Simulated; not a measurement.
What BLYP and r²SCAN cost for Mo12HI

The system is a slab of composition Mo12HI. A run at the r²SCAN level (14 atoms, 5×5×1 k mesh) took 3.0 min, on 4 threads of an Arm Neoverse V1. Every run below took under five minutes.

Cell: 14 atoms, edges of 5.442, 5.442 and 22.443 Å, angles of 90°, 90° and 109.5°. Single points with forces, bands on a path and fields on a grid, run with an electronic-structure code. Settings: a 5×5×1 k mesh; no spin polarisation. Hardware for each run: 4 threads of an Arm Neoverse V1.

Method  Basis        Gap (eV)  Largest force (eV/Å)  Wall time
BLYP    PAW, 420 eV  none      0.307                 1.9 min
PBEsol  PAW, 420 eV  none      0.987                 2.0 min
r²SCAN  PAW, 500 eV  none      0.853                 3.0 min

No ratio to BLYP is drawn for r²SCAN, since the runs differ in settings.

The r²SCAN run was launched with:
    dft run input.yaml --threads 4 --pin off --max-ram 11264MiB --backend cpu --events-out ev --progress --plain --runs-dir out

Each time is the wall time of a single run on a host shared with other jobs, which makes it rough. The times of the program are those of a development build of December 2026. Results belong to these settings; their convergence is not shown here.
